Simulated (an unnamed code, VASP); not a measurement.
# Timings for SiC62: HSE06 and more

The system is a supercell of composition SiC62. A run at the HSE06 level (63 atoms, 1×1×1 shifted k mesh) finished in 12 s in the unnamed code, on one NVIDIA H100 GPU and 4 threads of an AMD EPYC 7R13 (Zen 3).

Cell: 63 atoms, edges of 7.108 Å, angles of 90°, 5.70 Å³ per atom. Single points with forces, populations and analysis of states, run with the unnamed code. Settings: a 1×1×1 shifted k mesh; no spin polarisation; symmetry off. Each run used one NVIDIA H100 GPU and 4 threads of an AMD EPYC 7R13 (Zen 3).
- r²SCAN (plane waves to 500 eV with PAW; also fields on a grid): 3.7 s; no gap, largest force 0.153 eV/Å
- HSE06 (plane waves to 420 eV with PAW): 12 s; largest force 0.155 eV/Å

No ratio is drawn from the two times, since the runs differ in settings. At one k point in this cell, the results of HSE06 may be off.

The cell is the same as above. Single points with forces and stress, computed with VASP 6.6.1. Settings: plane waves to 520 eV with PAW (C, Si); a 1×1×1 shifted k mesh; no spin polarisation; symmetry off. Each run used 1 MPI rank on an Intel Xeon Platinum 8481C (Sapphire Rapids).
- PBEsol (also fields on a grid): no gap, pressure 4.7 GPa, largest force 0.328 eV/Å
- r²SCAN: no gap, pressure 7.3 GPa, largest force 0.372 eV/Å

The HSE06 run was launched with `dft run in.yaml --threads 4 --pin off --max-ram 42750MiB --runs-dir r --events-out ev --progress --plain --backend cuda --devices 0, --max-vram 37GiB`.

Each time is the wall time of a single run on a shared host, where other jobs can slow it. Other jobs may have used the GPU too. The unnamed code was a development build of December 2026, and later builds may differ in speed. The 1×1×1 mesh is coarse, and a denser one would cost more. The results hold for the settings shown, and need not be converged.
